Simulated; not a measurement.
# Timings for CH6AlLiSi: PBE, CCSD(T) and more

CH6AlLiSi (SMILES [Li][AlH][CH2][SiH3]) has 10 atoms, and is taken here as neutral and with spin multiplicity 1. A run at the CCSD(T)/def2-TZVPP level (218 basis functions) finished in 64 s, on 2 threads of an Arm Neoverse V1. Every run below took under five minutes.

Neighbour distances include: Si–C 1.85 Å, Al–C 2.00 Å, Li–Al 2.64 Å, Si–H 1.49 Å. Single points, run with an electronic-structure code. Settings: def2-TZVPP (218 functions). Each run used 2 threads of an Arm Neoverse V1.

| Method | Energy (hartree) | Correlation energy (hartree) | HOMO–LUMO gap (eV) | Wall time | Notes |
| --- | --- | --- | --- | --- | --- |
| PBE-D4 | −580.79011 | – | – | 3.2 s |  |
| r²SCAN-D4 | −581.07465 | – | – | 6.5 s |  |
| B3LYP-D4 | −581.23324 | – | – | 4.0 s |  |
| PBE0-D4 | −580.85802 | – | 3.61 | 4.1 s |  |
| ωB97M-V | −581.07854 | – | – | 13 s |  |
| CCSD(T) | −580.17040 | −0.49908 | – | 64 s | 11 frozen orbitals |

On like hardware and at like settings, r²SCAN-D4 took about 2.1 times as long as PBE-D4, ωB97M-V about 4.1 times and CCSD(T) about 20 times.

The CCSD(T) run was launched with `dft run in.yaml --threads 2 --pin off --events-out ev --progress --plain --max-ram 4352MiB`.

Times are wall-clock times, each measured once on a host shared with other jobs, which makes it rough. The program was a development build of December 2026, and later builds may differ in speed. Unless noted, its times include a search for a lower state from other starts. The results hold for the settings shown, and need not be converged.
